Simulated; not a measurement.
# AlSnGeH2O at 4 levels of theory: results, times and hardware

AlSnGeH2O has 6 atoms, and is taken here with a charge of +1 and with spin multiplicity 1. A run at the CCSD(T)/def2-SVP level (100 basis functions) finished in 23 s, on 1 thread of an Intel Xeon Platinum 8375C (Ice Lake). Every run below took under a minute.

Neighbour distances include: Sn–Ge 2.80 Å, Sn–O 2.21 Å, Ge–O 1.91 Å, Al–O 1.80 Å. Single points, run with an electronic-structure code. Settings: core potential. Hardware for each run: 1 thread of an Intel Xeon Platinum 8375C (Ice Lake).
- PBE0 (def2-TZVPD, 211 functions; also forces): 19 s; energy −2609.55431 hartree, HOMO–LUMO gap 2.16 eV
- MP2 (def2-TZVPP, 199 functions; 19 frozen orbitals): 20 s; energy −2607.36248 hartree, correlation energy −0.82303 hartree
- CCSD(T) (def2-SVP, 100 functions; 19 frozen orbitals): 23 s; energy −2606.66627 hartree, correlation energy −0.57343 hartree

No ratio to PBE0/def2-TZVPD is drawn for MP2/def2-TZVPP or CCSD(T)/def2-SVP, since the runs differ in settings.

Another geometry was used too. Neighbour distances include: Sn–Ge 2.69 Å, Sn–O 2.39 Å, Ge–O 1.86 Å, Al–O 1.72 Å. Single point, run with an electronic-structure code. Settings: def2-SVP (100 functions); no search from other starts; core potential. r²SCAN-D4 took 2.4 s on 1 thread of an Intel Xeon Platinum 8375C (Ice Lake). Result: energy −2609.55586 hartree, HOMO–LUMO gap 0.44 eV.

The CCSD(T)/def2-SVP run was launched with `dft run input.yaml --threads 1 --pin off --max-ram 2610MiB --events-out events.jsonl --progress --plain --runs-dir runs`.

Each time is the wall time of a single run on a shared host, where other jobs can slow it. The program was a development build of December 2026, and later builds may differ in speed. Unless noted, its times include a search for a lower state from other starts. The results hold for the settings shown, and need not be converged.
